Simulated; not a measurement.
What PBE and CAM-B3LYP cost for BH3O2F2

BH3O2F2 has 8 atoms, and is taken here as neutral and with spin multiplicity 1. A geometry optimisation at the CAM-B3LYP-D4/def2-SVP level (85 basis functions) took 25 s, on 2 threads of an Arm Neoverse V1. Every run below took under a minute.

Neighbour distances at the start: B–F 1.31 to 1.33 Å, B–O 1.35 Å, O–H 0.96 to 0.98 Å. No bond of normal length joins BHOF2 and H2O, which come within 2.12 Å. Geometry optimisation, run with an electronic-structure code. Settings: def2-SVP (85 functions). CAM-B3LYP-D4 took 25 s on 2 threads of an Arm Neoverse V1. Result: energy −376.57838 hartree, dipole 4.67 D.

Neighbour distances at the start: B–F 1.33 to 1.34 Å, B–O 1.36 Å, O–H 0.97 to 0.99 Å. No bond of normal length joins BHOF2 and H2O, which come within 2.12 Å. Geometry optimisation, computed with an electronic-structure code. Settings: def2-SVP (85 functions). PBE-D4 took 18 s on 2 threads of an Arm Neoverse V1. Result: energy −376.29397 hartree, dipole 4.37 D.

The CAM-B3LYP-D4 run was launched with:
    dft run input.yaml --threads 2 --pin off --max-ram 3072MiB --backend cpu --events-out ev --progress --plain --runs-dir out

Each time is the wall time of a single run on a shared host, where other jobs can slow it. The times of the program are those of a development build of December 2026. Unless noted, its times include a search for a lower state from other starts. The results hold for the settings shown, and need not be converged.
